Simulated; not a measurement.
# Timings for AlN2HSeF: HF and r²SCAN

AlN2HSeF (SMILES [F][AlH-]1[N]=[N+]1[Se]) has 6 atoms, and is taken here as neutral and with spin multiplicity 2. A run at the r²SCAN-D4/def2-SVP level (97 basis functions) needed 4.5 s, on 2 threads of an Arm Neoverse V1. Every run below took under ten seconds.

Neighbour distances include: N–Se 1.69 Å, Al–F 1.64 Å, Al–N 1.85 to 2.08 Å, N–N 1.25 Å. Single points, computed with an electronic-structure code. Settings: unrestricted. Each run used 2 threads of an Arm Neoverse V1.
- r²SCAN-D4 (def2-SVP, 97 functions; no search from other starts): 4.5 s; energy −2853.28245 hartree
- HF (STO-3G, 43 functions): 2.5 s; energy −2818.66917 hartree

No ratio is drawn from the two times, since the runs differ in settings. ⟨S²⟩ of the unrestricted determinant reaches 1.29, against 0.75 for a pure spin state.

The r²SCAN-D4/def2-SVP run was launched with `dft run input.yaml --threads 2 --pin off --max-ram 4350MiB --events-out events.jsonl --progress --plain --runs-dir runs`.

Each time is the wall time of a single run on a shared host, where other jobs can slow it. The times of the program are those of a development build of December 2026. Unless noted, its times include a search for a lower state from other starts. The results hold for the settings shown, and need not be converged.
